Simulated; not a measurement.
# What PBE and CCSDT(Q) cost for CAlGe

CAlGe has 3 atoms, and is taken here as neutral and with spin multiplicity 4, which need not be its ground state. A run at the CCSDT(Q)/cc-pVDZ level (59 basis functions) finished in 2.3 min, on 1 thread of an Arm Neoverse N1. Every run below took under five minutes.

Neighbour distances: Al–Ge 2.47 Å, Ge–C 1.87 Å, Al–C 1.98 Å. Single points, run with an electronic-structure code. Settings: cc-pVDZ (59 functions). Hardware for each run: 1 thread of an Arm Neoverse N1.

| Method | Energy (hartree) | Correlation energy (hartree) | Dipole (D) | Wall time | Notes |
| --- | --- | --- | --- | --- | --- |
| PBE | −2356.83833 | – | – | 11 s | unrestricted |
| revPBE | −2357.11896 | – | – | 11 s | unrestricted |
| r²SCAN | −2357.27418 | – | 1.55 | 24 s | unrestricted; also forces |
| HF | −2354.96844 | – | – | 9.5 s | unrestricted |
| B3LYP | −2357.39156 | – | – | 7.0 s | unrestricted |
| ωB97M-V | −2357.18466 | – | 1.72 | 33 s | unrestricted; also forces |
| ωB97X-V | −2357.06445 | – | – | 28 s | unrestricted |
| B2PLYP | −2356.75450 | – | – | 15 s | 20 frozen orbitals; unrestricted |
| MP2 | −2355.17225 | −0.20381 | – | 24 s | 20 frozen orbitals; unrestricted |
| RPA@PBE | −2355.33084 | −0.40324 | – | 18 s | 20 frozen orbitals; unrestricted |
| CCSD(T) | −2355.22882 | −0.27922 | – | 60 s | 20 frozen orbitals; restricted open-shell; also forces |
| CCSDT(Q) | −2355.23270 | −0.26426 | – | 2.3 min | 20 frozen orbitals; unrestricted |

No ratio to PBE is drawn for the higher levels, because of different settings or searches for a lower state. ⟨S²⟩ of the unrestricted determinant reaches 4.13, against 3.75 for a pure spin state. The T1 diagnostic reaches 0.078, so coupled cluster is less dependable here than usual.

The CCSDT(Q) run was launched with `dft run in.yaml --threads 1 --pin off --events-out ev --progress --plain --max-ram 2393MiB`.

Each time is the wall time of a single run on a host shared with other jobs, which makes it rough. The program was a development build of December 2026, and later builds may differ in speed. Unless noted, its times include a search for a lower state from other starts. The results hold for the settings shown, and need not be converged.
